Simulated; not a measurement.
# Timings for CH6AlSi: PBE, CCSD(T) and more

CH6AlSi (SMILES C[SiH-][AlH2]) has 9 atoms, and is taken here with a charge of −1 and with spin multiplicity 1. A run at the CCSD(T)/def2-TZVPPD level (235 basis functions) needed 95 s, on 2 threads of an Arm Neoverse V1. Every run below took under five minutes.

Neighbour distances include: Al–Si 2.33 Å, Si–C 1.93 Å, Si–H 1.51 Å, Al–H 1.62 to 1.63 Å. Single points, run with an electronic-structure code. Settings: def2-TZVPPD (235 functions). Each run used 2 threads of an Arm Neoverse V1.

| Method | Energy (hartree) | Correlation energy (hartree) | HOMO–LUMO gap (eV) | Wall time | Notes |
| --- | --- | --- | --- | --- | --- |
| PBE-D4 | −573.32472 | – | – | 3.6 s |  |
| r²SCAN-D4 | −573.58677 | – | – | 7.5 s |  |
| B3LYP-D4 | −573.73263 | – | – | 4.9 s |  |
| PBE0-D4 | −573.38245 | – | 3.12 | 4.5 s |  |
| ωB97M-V | −573.58546 | – | – | 17 s |  |
| CCSD(T) | −572.69055 | −0.48009 | – | 95 s | 11 frozen orbitals |

On like hardware and at like settings, r²SCAN-D4 took about 2.1 times as long as PBE-D4, ωB97M-V about 4.6 times and CCSD(T) about 27 times.

The CCSD(T) run was launched with `dft run in.yaml --threads 2 --pin off --events-out ev --progress --plain --max-ram 4352MiB`.

Times are wall-clock times, each measured once on a shared host, where other jobs can slow it. The times of the program are those of a development build of December 2026. Unless noted, its times include a search for a lower state from other starts. Results belong to these settings; their convergence is not shown here.
